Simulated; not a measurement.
The cost of calculations on In32O46

The system is a supercell of composition In32O46 with a charge of +2 per cell. A run at the HSE06 level (78 atoms, 1×1×1 shifted k mesh) needed 25 s, on one NVIDIA GB200 GPU and 8 threads of an Arm Neoverse V2. Every run below took under a minute.

Cell: 78 atoms, edges of 10.161 Å, angles of 90°, 13.45 Å³ per atom. Single points with forces, populations and analysis of states, computed with an electronic-structure code. Settings: a 1×1×1 shifted k mesh; no spin polarisation; symmetry off. Each one ran with one NVIDIA GB200 GPU and 8 threads of an Arm Neoverse V2.

Method  Basis        Gap (eV)  Largest force (eV/Å)  Wall time
r²SCAN  PAW, 500 eV  1.84      0.140                 4.1 s
HSE06   PAW, 420 eV  2.37      0.158                 25 s

No ratio is drawn from the two times, since the runs differ in settings.

The HSE06 run was launched with:
    dft run in.yaml --threads 8 --pin off --max-ram 118750MiB --runs-dir r --events-out ev --progress --plain --backend cuda --devices 0, --max-vram 170GiB

Times are wall-clock times, each measured once on a host shared with other jobs, which makes it rough. Other jobs may have used the GPU too. The times of the program are those of a development build of December 2026. Gaps lie between the cell's highest filled and lowest empty level on the k mesh. Results belong to these settings; their convergence is not shown here.
